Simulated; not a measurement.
# How long does CCSD(T) take for ZnBr2?

ZnBr2 has 3 atoms, and is taken here with a charge of −1 and with spin multiplicity 2. A run at the CCSD(T)/def2-SVPD level (116 basis functions) needed 13 s, on 4 threads of an AMD EPYC 7B13 (Zen 3), building on an earlier run. Every run below took under a minute.

Neighbour distances: Zn–Br 2.47 Å. Single points, run with an electronic-structure code. Settings: unrestricted; no search from other starts; started from an earlier run. Hardware for each run: 4 threads of an AMD EPYC 7B13 (Zen 3).

| Method | Basis | Energy (hartree) | Correlation energy (hartree) | Wall time | Notes |
| --- | --- | --- | --- | --- | --- |
| PBE-D4 | def2-TZVPD (165 functions) | −6926.83736 | – | 2.6 s |  |
| r²SCAN-D4 | def2-TZVPD (165 functions) | −6927.83567 | – | 5.5 s |  |
| HF | def2-TZVPD (165 functions) | −6922.81065 | – | 2.5 s |  |
| LC-ωPBE | def2-TZVPD (165 functions) | −6926.93189 | – | 3.3 s |  |
| PBE0-D4 | def2-TZVPD (165 functions) | −6927.03577 | – | 4.9 s |  |
| ωB97M-V | def2-TZVPD (165 functions) | −6927.49244 | – | 11 s |  |
| MP2 | def2-TZVPD (165 functions) | −6923.76922 | −0.95857 | 3.1 s | 27 frozen orbitals |
| RPA@PBE | def2-TZVPD (165 functions) | −6924.07005 | −1.33239 | 3.6 s | 27 frozen orbitals |
| CCSD(T) | def2-SVPD (116 functions) | −6922.72200 | −0.77345 | 13 s | 27 frozen orbitals |

No ratio to PBE-D4/def2-TZVPD is drawn for the higher levels, because of different settings or a start from an earlier run. The highest filled level lies above zero in at least one run, where the extra charge is then held only by the finite basis.

The CCSD(T)/def2-SVPD run was launched with `dft run in.yaml --threads 4 --pin off --events-out ev --progress --plain --max-ram 3916MiB`.

Times are wall-clock times, each measured once on a host shared with other jobs, which makes it rough. The program was a development build of December 2026, and later builds may differ in speed. Results belong to these settings; their convergence is not shown here.
